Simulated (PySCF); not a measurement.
The cost of calculations on SiHOBr

The system is SiHOBr in a periodic box. A run at the G₀W₀@PBE0 level (4 atoms, 1×1×1 k mesh) needed 22 s in PySCF, on 2 threads of an Intel Xeon at 2.7 GHz, building on an earlier run. Every run below took under a minute.

Cell: 4 atoms, edges of 12.000, 11.000 and 11.000 Å, angles of 90°. Single points, run with PySCF 2.14.0. Settings: Gaussian basis 6-31g* (all-electron); a 1×1×1 k mesh; no spin polarisation; integrals read from an earlier run. Each run used 2 threads of an Intel Xeon at 2.7 GHz.

Method     Gap (eV)  Correlation energy (eV/atom)  Wall time  Notes
RPA@PBE    –         −5.018                        30 s       15 frozen bands; time includes a second solve with a finite-size correction
G₀W₀@PBE0  9.37      –                             22 s       15 frozen bands

No cost ratio is given, because of a start from an earlier run. The 9.37 eV of G₀W₀@PBE0 is a quasiparticle gap; its starting point has 5.44 eV.

The G₀W₀@PBE0 run was launched with:
    OMP_NUM_THREADS=2 python -u run.py > log

Times are wall-clock times, each measured once on a shared host, where other jobs can slow it. Gaps lie between the cell's highest filled and lowest empty level on the k mesh. The results hold for the settings shown, and need not be converged.
